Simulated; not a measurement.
# SiO2 at 9 levels of theory: results, times and hardware

SiO2 has 3 atoms, and is taken here with a charge of +1 and with spin multiplicity 4, which need not be its ground state. A run at the CCSD(T)/def2-TZVPP level (104 basis functions) needed 2.3 s, on 4 threads of an Arm Neoverse V2, building on an earlier run.

Neighbour distances: Si–O 1.74 Å, O–O 1.35 Å. Single points, run with an electronic-structure code. Settings: unrestricted; no search from other starts; started from an earlier run. Hardware for each run: 4 threads of an Arm Neoverse V2.

| Method | Basis | Energy (hartree) | Correlation energy (hartree) | Wall time | Notes |
| --- | --- | --- | --- | --- | --- |
| PBE-D4 | def2-TZVP (99 functions) | −439.14268 | – | 0.55 s |  |
| r²SCAN-D4 | def2-TZVP (99 functions) | −439.33991 | – | 1.4 s |  |
| HF | def2-TZVP (99 functions) | −438.19714 | – | 0.45 s |  |
| B3LYP-D4 | def2-TZVP (99 functions) | −439.43974 | – | 0.70 s |  |
| BHLYP-D4 | def2-TZVP (99 functions) | −439.34723 | – | 0.75 s |  |
| r²SCAN0-D4 | def2-TZVP (99 functions) | −439.30185 | – | 1.4 s |  |
| MP2 | def2-TZVP (99 functions) | −438.69615 | −0.49901 | 0.40 s | 7 frozen orbitals |
| RPA@PBE | def2-TZVP (99 functions) | −438.95180 | −0.80250 | 0.90 s | 7 frozen orbitals |
| CCSD(T) | def2-TZVPP (104 functions) | −438.72598 | −0.52862 | 2.3 s | 7 frozen orbitals |

No ratio to PBE-D4/def2-TZVP is drawn for the higher levels, because of different settings or a start from an earlier run.

The CCSD(T)/def2-TZVPP run was launched with `dft run in.yaml --threads 4 --pin off --events-out ev --progress --plain --max-ram 3916MiB`.

Each time is the wall time of a single run on a shared host, where other jobs can slow it. The program was a development build of December 2026, and later builds may differ in speed. The results hold for the settings shown, and need not be converged.
